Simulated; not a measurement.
# InGeSiH3 at 2 levels of theory: results, times and hardware

InGeSiH3 has 6 atoms, and is taken here as neutral and with spin multiplicity 1. A run at the r²SCAN-D4/def2-SVP level (91 basis functions) needed 2.0 s, on 2 threads of an Intel Xeon Platinum 8259CL (Cascade Lake). Every run below took under ten seconds.

Neighbour distances: In–Ge 2.67 Å, In–Si 2.72 Å, Ge–H 1.67 to 1.68 Å, Si–H 1.54 Å. Single points, run with an electronic-structure code. Hardware for each run: 2 threads of an Intel Xeon Platinum 8259CL (Cascade Lake).

| Method | Basis | Energy (hartree) | HOMO–LUMO gap (eV) | Wall time | Notes |
| --- | --- | --- | --- | --- | --- |
| r²SCAN-D4 | def2-SVP (91 functions) | −2558.02110 | 0.56 | 2.0 s | no search from other starts; core potential |
| HF | STO-3G (57 functions) | −8021.79855 | – | 1.0 s |  |

No cost ratio is given, since the runs differ in settings.

The r²SCAN-D4/def2-SVP run was launched with `dft run input.yaml --threads 2 --pin off --max-ram 4350MiB --events-out events.jsonl --progress --plain --runs-dir runs`.

Each time is the wall time of a single run on a shared host, where other jobs can slow it. The times of the program are those of a development build of December 2026. Unless noted, its times include a search for a lower state from other starts. Results belong to these settings; their convergence is not shown here.
